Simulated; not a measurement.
# What PBE and CCSD(T) cost for CH5BClNO

CH5BClNO has 10 atoms, and is taken here as neutral and with spin multiplicity 1. A run at the CCSD(T)/def2-TZVPP level (236 basis functions) took 2.0 min, on 4 threads of an Arm Neoverse V1. Every run below took under five minutes.

Neighbour distances include: B–Cl 1.76 Å, B–O 1.30 Å, C–N 1.46 Å, B–N 1.55 Å. The geometry comes from a search for a transition state. Single points, run with an electronic-structure code. Hardware for each run: 4 threads of an Arm Neoverse V1.

| Method | Basis | Energy (hartree) | Correlation energy (hartree) | HOMO–LUMO gap (eV) | Wall time | Notes |
| --- | --- | --- | --- | --- | --- | --- |
| LDA | def2-TZVPP (236 functions) | −653.18294 | – | – | 1.2 s |  |
| PBE-D4 | def2-TZVPP (236 functions) | −655.88464 | – | – | 1.9 s |  |
| B97M-V | def2-TZVPP (236 functions) | −656.15893 | – | – | 8.0 s |  |
| r²SCAN-D4 | def2-TZVPP (236 functions) | −656.16680 | – | – | 3.6 s |  |
| HF | STO-3G (34 functions) | −646.88126 | – | – | 0.10 s |  |
| B3LYP-D4 | def2-TZVPP (236 functions) | −656.33531 | – | – | 2.2 s |  |
| PBE0-D4 | def2-TZVPP (236 functions) | −655.93002 | – | 8.18 | 2.6 s |  |
| ωB97M-V | def2-TZVPP (236 functions) | −656.20245 | – | – | 7.5 s |  |
| PBE-QIDH | def2-TZVPP (236 functions) | −655.81297 | – | – | 4.8 s | 9 frozen orbitals |
| MP2 | def2-QZVPP (448 functions) | −655.44453 | −1.00727 | – | 19 s | 9 frozen orbitals |
| RPA@PBE | def2-TZVPP (236 functions) | −655.84828 | −1.48898 | – | 4.7 s | 9 frozen orbitals |
| CCSD(T) | def2-TZVPP (236 functions) | −655.42411 | −1.00865 | – | 2.0 min | 9 frozen orbitals |

With matching settings and hardware, PBE-QIDH/def2-TZVPP took about 2.6 times as long as PBE-D4/def2-TZVPP, RPA@PBE/def2-TZVPP about 2.5 times and CCSD(T)/def2-TZVPP about 65 times. No ratio to PBE-D4/def2-TZVPP is drawn for MP2/def2-QZVPP, since the runs differ in settings.

The CCSD(T)/def2-TZVPP run was launched with `dft run in.yaml --threads 4 --pin off --events-out ev --progress --plain --max-ram 9574MiB`.

Each time is the wall time of a single run on a shared host, where other jobs can slow it. The program was a development build of December 2026, and later builds may differ in speed. Unless noted, its times include a search for a lower state from other starts. The results hold for the settings shown, and need not be converged.
